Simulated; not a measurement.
# C2H4Cl2CuN2 at 10 levels of theory: results, times and hardware

C2H4Cl2CuN2 has 11 atoms, and is taken here as neutral and with spin multiplicity 2. A run at the CCSD(T)/def2-SVP level (143 basis functions) finished in 2.9 min, on 4 threads of an Arm Neoverse V1, building on an earlier run. Every run below took under five minutes.

Neighbour distances include: Cu–Cl 2.19 Å, Cu–N 2.00 Å, C–N 1.29 Å, C–C 1.47 Å. Single points, computed with an electronic-structure code. Settings: unrestricted; no search from other starts. Hardware for each run: 4 threads of an Arm Neoverse V1.

| Method | Basis | Energy (hartree) | Correlation energy (hartree) | Dipole (D) | Wall time | Notes |
| --- | --- | --- | --- | --- | --- | --- |
| PBE-D4 | def2-TZVP (267 functions) | −2748.38294 | – | – | 9.5 s | started from an earlier run |
| r²SCAN-D4 | def2-TZVP (267 functions) | −2749.04687 | – | 10.52 | 24 s | started from an earlier run; also forces |
| HF | STO-3G (60 functions) | −2714.44396 | – | – | 1.5 s |  |
| BHLYP-D4 | def2-TZVP (267 functions) | −2749.04199 | – | – | 88 s | started from an earlier run |
| PBE0-D4 | def2-TZVP (267 functions) | −2748.44473 | – | – | 26 s | started from an earlier run |
| ωB97X-V | def2-TZVP (267 functions) | −2748.84128 | – | – | 45 s | started from an earlier run |
| PBE-QIDH | def2-TZVP (267 functions) | −2747.93454 | – | – | 36 s | 23 frozen orbitals; started from an earlier run |
| MP2 | def2-TZVP (267 functions) | −2746.48798 | −1.39900 | – | 22 s | 23 frozen orbitals; started from an earlier run |
| RPA@PBE | def2-TZVP (267 functions) | −2747.19769 | −2.33080 | – | 17 s | 23 frozen orbitals; started from an earlier run |
| CCSD(T) | def2-SVP (143 functions) | −2745.51070 | −1.18225 | – | 2.9 min | 23 frozen orbitals; started from an earlier run |

No ratio to PBE-D4/def2-TZVP is drawn for the higher levels, because of different settings or a start from an earlier run. ⟨S²⟩ of the unrestricted determinant reaches 1.76, against 0.75 for a pure spin state. The T1 diagnostic reaches 0.050, so coupled cluster is less dependable here than usual.

The CCSD(T)/def2-SVP run was launched with `dft run in.yaml --threads 4 --pin off --events-out ev --progress --plain --max-ram 4787MiB`.

Times are wall-clock times, each measured once on a shared host, where other jobs can slow it. The program was a development build of December 2026, and later builds may differ in speed. Results belong to these settings; their convergence is not shown here.
